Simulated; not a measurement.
# What HF and r²SCAN cost for C3H4FNa

C3H4FNa has 9 atoms, and is taken here as neutral and with spin multiplicity 1. A run at the r²SCAN-D4/def2-SVP level (91 basis functions) took 2.2 s, on 1 thread of an Intel Xeon Platinum 8259CL (Cascade Lake). Every run below took under ten seconds.

Neighbour distances include: Na–F 1.95 Å, Na–C 2.17 Å, C–F 1.51 Å, C–C 1.32 to 1.50 Å. Single points, computed with an electronic-structure code. Each run used 1 thread of an Intel Xeon Platinum 8259CL (Cascade Lake).
- r²SCAN-D4 (def2-SVP, 91 functions; no search from other starts): 2.2 s; energy −378.43699 hartree
- HF (STO-3G, 33 functions): 0.24 s; energy −372.36792 hartree

No ratio is drawn from the two times, since the runs differ in settings.

The r²SCAN-D4/def2-SVP run was launched with `dft run input.yaml --threads 1 --pin off --max-ram 2610MiB --events-out events.jsonl --progress --plain --runs-dir runs`.

Times are wall-clock times, each measured once on a host shared with other jobs, which makes it rough. The times of the program are those of a development build of December 2026. Unless noted, its times include a search for a lower state from other starts. Results belong to these settings; their convergence is not shown here.
